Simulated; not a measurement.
# How long does r²SCAN take for Na2LiAu3?

The system is a crystal of composition Na2LiAu3. A relaxation of cell and atoms at the r²SCAN level (12 atoms, 9×9×6 k mesh) took 6.6 min, on 1 thread of an Arm Neoverse V2. Every run below took under ten minutes.

Starting cell: 12 atoms, space group P6_3/mmc, edges of 5.537, 5.537 and 8.655 Å, angles of 90°, 90° and 120°, 19.15 Å³ per atom. Relaxations of cell and atoms, run with an electronic-structure code. Settings: a 9×9×6 k mesh; no spin polarisation.
- PBE (plane waves to 420 eV with PAW): 5.8 min on 1 thread of an Arm Neoverse V1; relaxed volume 19.90 Å³/atom, no gap
- r²SCAN (plane waves to 500 eV with PAW): 6.6 min on 1 thread of an Arm Neoverse V2; relaxed volume 19.21 Å³/atom, no gap

No ratio is drawn from the two times, since the runs differ in hardware and settings.

The r²SCAN run was launched with `dft run input.yaml --threads 1 --pin off --max-ram 2560MiB --backend cpu --events-out ev --progress --plain --runs-dir out`.

Each time is the wall time of a single run on a host shared with other jobs, which makes it rough. The times of the program are those of a development build of December 2026. Results belong to these settings; their convergence is not shown here.
